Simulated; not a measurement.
# What PBE and HSE06 cost for KRhS2

The system is a crystal of composition KRhS2. A run at the HSE06 level (4 atoms, 6×6×6 k mesh) needed 19 min, on 1 thread of an Intel Xeon Platinum 8488C (Sapphire Rapids).

Cell: 4 atoms, space group R-3m, edges of 7.119 Å, angles of 30.3°, 20.31 Å³ per atom. Single points, run with an electronic-structure code. Settings: no spin polarisation. Hardware for each run: 1 thread of an Intel Xeon Platinum 8488C (Sapphire Rapids).
- PBE (plane waves to 420 eV with PAW; 12×12×12 mesh; started from an earlier run; also analysis of states): 10 s; gap 0.98 eV
- r²SCAN (plane waves to 500 eV with PAW; 12×12×12 mesh; also forces and stress): 31 s; gap 1.27 eV, pressure −1.2 GPa, largest force 0.126 eV/Å
- HSE06 (plane waves to 420 eV with PAW; 6×6×6 mesh; also forces, stress, bands on a path, DOS, populations and fields on a grid): 19 min; gap 2.50 eV, pressure −2.3 GPa, largest force 0.081 eV/Å

No ratio to PBE is drawn for r²SCAN or HSE06, since the runs differ in settings.

The HSE06 run was launched with `dft run input.yaml --threads 1 --pin off --max-ram 2560MiB --backend cpu --events-out ev --progress --plain --runs-dir out`.

Each time is the wall time of a single run on a shared host, where other jobs can slow it. The program was a development build of December 2026, and later builds may differ in speed. Gaps are read on the k mesh, which can miss the band edges. The results hold for the settings shown, and need not be converged.
